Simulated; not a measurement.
What PBE and CCSD(T) cost for CH4FIOSi

CH4FIOSi (SMILES F[SiH2]OCI) has 9 atoms, and is taken here as neutral and with spin multiplicity 1. A run at the CCSD(T)/def2-TZVPP level (241 basis functions) finished in 2.2 min, on 4 threads of an Intel Xeon at 2.8 GHz. Every run below took under five minutes.

Neighbour distances include: C–I 2.18 Å, Si–F 1.59 Å, Si–O 1.64 Å, C–O 1.37 Å. Single points, computed with an electronic-structure code. Settings: core potential. Each run used 4 threads of an Intel Xeon at 2.8 GHz.

Method     Basis                       Energy (hartree)  Correlation energy (hartree)  HOMO–LUMO gap (eV)  Dipole (D)  Wall time  Notes
PBE-D4     def2-TZVPP (241 functions)  −802.59571        –                             4.29                1.12        2.1 s      also forces
r²SCAN-D4  def2-TZVPP (241 functions)  −802.97333        –                             4.77                1.20        3.6 s      also forces
PBE0-D4    def2-TZVPP (241 functions)  −802.65381        –                             6.36                –           2.5 s
ωB97M-V    def2-TZVPP (241 functions)  −802.87720        –                             10.48               1.04        8.5 s      also forces
ωB97X-V    def2-TZVPP (241 functions)  −802.85375        –                             10.76               –           6.0 s
B2PLYP     def2-TZVPP (241 functions)  −802.56106        –                             –                   –           4.7 s      12 frozen orbitals
MP2        def2-QZVPP (443 functions)  −801.83145        −1.50903                      –                   –           16 s       12 frozen orbitals
CCSD(T)    def2-TZVPP (241 functions)  −801.60672        −1.30556                      –                   –           2.2 min    12 frozen orbitals

With matching settings and hardware, r²SCAN-D4/def2-TZVPP took about 1.7 times as long as PBE-D4/def2-TZVPP, and ωB97M-V/def2-TZVPP about 4.1 times. No ratio to PBE-D4/def2-TZVPP is drawn for the other higher levels, since the runs differ in settings.

The CCSD(T)/def2-TZVPP run was launched with:
    dft run in.yaml --threads 4 --pin off --events-out ev --progress --plain --max-ram 10444MiB

Times are wall-clock times, each measured once on a shared host, where other jobs can slow it. The times of the program are those of a development build of December 2026. Unless noted, its times include a search for a lower state from other starts. The results hold for the settings shown, and need not be converged.
